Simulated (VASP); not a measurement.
# What PBE and r²SCAN cost for Sr2Cl3

The system is a crystal of composition Sr2Cl3. A run at the r²SCAN level (5 atoms, 6×6×6 k mesh) finished in 32 min in VASP, with 1 MPI rank on an AMD EPYC (Zen 5).

Starting cell: 5 atoms, space group R-3m, edges of 7.982 Å, angles of 71°, 88.18 Å³ per atom. Relaxation of cell and atoms, run with VASP 6.6.1. Settings: plane waves to 600 eV with PAW (Cl, Sr_sv); a 6×6×6 k mesh; no spin polarisation. PBE took 26 min with 1 MPI rank on an Intel Xeon. Result: relaxed volume 87.63 Å³/atom, no gap.

Another cell: 5 atoms, space group R-3m, edges of 7.986 Å, angles of 70.9°, 88.10 Å³ per atom. Single point with forces and stress, run with VASP 6.6.1. Settings: plane waves to 550 eV with PAW (Cl, Sr_sv); a 6×6×6 k mesh; no spin polarisation. r²SCAN took 32 min with 1 MPI rank on an AMD EPYC (Zen 5). Result: no gap, pressure 0.0 GPa, largest force 0.011 eV/Å.

The time of r²SCAN includes a first step with PBE, which took 6.7 min.

Each step of the r²SCAN run was launched with `mpirun -np 1 vasp_std > vasp.out`.

Times are wall-clock times, each measured once on a shared host, where other jobs can slow it. The results hold for the settings shown, and need not be converged.
